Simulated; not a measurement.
# VH4O3Cl2 at 3 levels of theory: results, times and hardware

VH4O3Cl2 has 10 atoms, and is taken here with a charge of −1 and with spin multiplicity 1. A run at the PBE0-D4/def2-TZVPD level (296 basis functions) finished in 5.5 s, on 4 threads of an Intel Xeon 6975P-C (Granite Rapids). Every run below took under ten seconds.

Neighbour distances: V–Cl 2.27 Å, V–O 1.54 to 2.05 Å, O–H 0.97 Å. Single points, run with an electronic-structure code. Settings: def2-TZVPD (296 functions); no search from other starts. Hardware for each run: 4 threads of an Intel Xeon 6975P-C (Granite Rapids).

| Method | Energy (hartree) | HOMO–LUMO gap (eV) | Wall time | Notes |
| --- | --- | --- | --- | --- |
| PBE-D4 | −2092.04028 | 0.03 | 2.9 s | started from an earlier run |
| revPBE-D4 | −2092.54221 | 0.02 | 3.2 s | started from an earlier run |
| PBE0-D4 | −2092.09672 | 1.50 | 5.5 s |  |

No ratio to PBE-D4 is drawn for PBE0-D4, since the runs differ in settings. The highest filled level lies above zero in at least one run, where the extra charge is then held only by the finite basis.

The PBE0-D4 run was launched with `dft run in.yaml --threads 4 --pin off --events-out ev --progress --plain --max-ram 8704MiB`.

Times are wall-clock times, each measured once on a shared host, where other jobs can slow it. The program was a development build of December 2026, and later builds may differ in speed. Results belong to these settings; their convergence is not shown here.
